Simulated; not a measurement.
# Timings for GeSi2NH7: PBEsol and PBE0

GeSi2NH7 has 11 atoms, and is taken here with a charge of −1 and with spin multiplicity 2. A run at the PBE0/def2-TZVPD level (240 basis functions) finished in 11 s, on 2 threads of an Arm Neoverse V2. Every run below took under a minute.

Neighbour distances: Ge–N 1.86 Å, Si–N 1.76 to 1.77 Å, Ge–H 1.61 Å, Si–H 1.49 to 1.50 Å. Single point, computed with an electronic-structure code. Settings: def2-TZVPD (240 functions); unrestricted; no search from other starts. PBE0 took 11 s on 2 threads of an Arm Neoverse V2. Result: energy −2714.46110 hartree.

Another geometry was used too. Neighbour distances: Ge–N 1.85 Å, Si–N 1.74 to 1.75 Å, Ge–H 1.61 Å, Si–H 1.48 to 1.49 Å. Single point with forces, computed with an electronic-structure code. Settings: def2-mTZVP (120 functions); restricted open-shell. PBEsol-D4 took 7.0 s on 4 threads of an Arm Neoverse V2. Result: energy −2711.50090 hartree.

The PBE0/def2-TZVPD run was launched with `dft run input.yaml --threads 2 --pin off --max-ram 5220MiB --events-out events.jsonl --progress --plain --runs-dir runs`.

Each time is the wall time of a single run on a shared host, where other jobs can slow it. The program was a development build of December 2026, and later builds may differ in speed. Unless noted, its times include a search for a lower state from other starts. The results hold for the settings shown, and need not be converged.
